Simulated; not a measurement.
# C2H5BS at 11 levels of theory: results, times and hardware

C2H5BS (SMILES CB1CS1) has 9 atoms, and is taken here as neutral and with spin multiplicity 1. A run at the CCSD(T)/def2-TZVPP level (205 basis functions) finished in 40 s, on 2 threads of an AMD EPYC 9B14.

Neighbour distances: C–S 1.86 Å, B–S 1.75 Å, B–C 1.53 to 1.54 Å, C–H 1.09 to 1.10 Å. Single points, computed with an electronic-structure code. Each one ran with 2 threads of an AMD EPYC 9B14.

| Method | Basis | Energy (hartree) | Correlation energy (hartree) | HOMO–LUMO gap (eV) | Dipole (D) | Wall time | Notes |
| --- | --- | --- | --- | --- | --- | --- | --- |
| LDA | def2-TZVPP (205 functions) | −499.91811 | – | 4.47 | – | 1.1 s |  |
| BLYP-D4 | def2-TZVPP (205 functions) | −502.27510 | – | 4.59 | – | 1.6 s |  |
| B97M-V | def2-TZVPP (205 functions) | −502.24066 | – | 5.25 | – | 6.0 s |  |
| r²SCAN-D4 | def2-TZVPP (205 functions) | −502.23098 | – | 5.12 | 1.61 | 3.3 s | also forces |
| HSE06-D4 | def2-TZVPP (205 functions) | −502.04116 | – | 5.90 | – | 2.4 s |  |
| LC-ωPBE | def2-TZVPP (205 functions) | −502.13240 | – | 11.63 | – | 2.2 s |  |
| PBE0-D4 | def2-TZVPP (205 functions) | −502.05574 | – | 6.68 | – | 2.1 s |  |
| B2PLYP | def2-TZVPP (205 functions) | −502.09219 | – | – | – | 3.8 s | 8 frozen orbitals |
| MP2 | def2-QZVPP (391 functions) | −501.58873 | −0.65708 | – | – | 13 s | 8 frozen orbitals |
| RPA@PBE | def2-TZVPP (205 functions) | −501.91427 | −1.03772 | – | – | 3.6 s | 8 frozen orbitals |
| CCSD(T) | def2-TZVPP (205 functions) | −501.60080 | −0.68478 | – | – | 40 s | 8 frozen orbitals |

With matching settings and hardware, B2PLYP/def2-TZVPP took about 3.6 times as long as LDA/def2-TZVPP, RPA@PBE/def2-TZVPP about 3.4 times and CCSD(T)/def2-TZVPP about 38 times. No ratio to LDA/def2-TZVPP is drawn for r²SCAN-D4/def2-TZVPP or MP2/def2-QZVPP, since the runs differ in settings.

The CCSD(T)/def2-TZVPP run was launched with `dft run in.yaml --threads 2 --pin off --events-out ev --progress --plain --max-ram 4352MiB`.

Each time is the wall time of a single run on a host shared with other jobs, which makes it rough. The times of the program are those of a development build of December 2026. Unless noted, its times include a search for a lower state from other starts. Results belong to these settings; their convergence is not shown here.
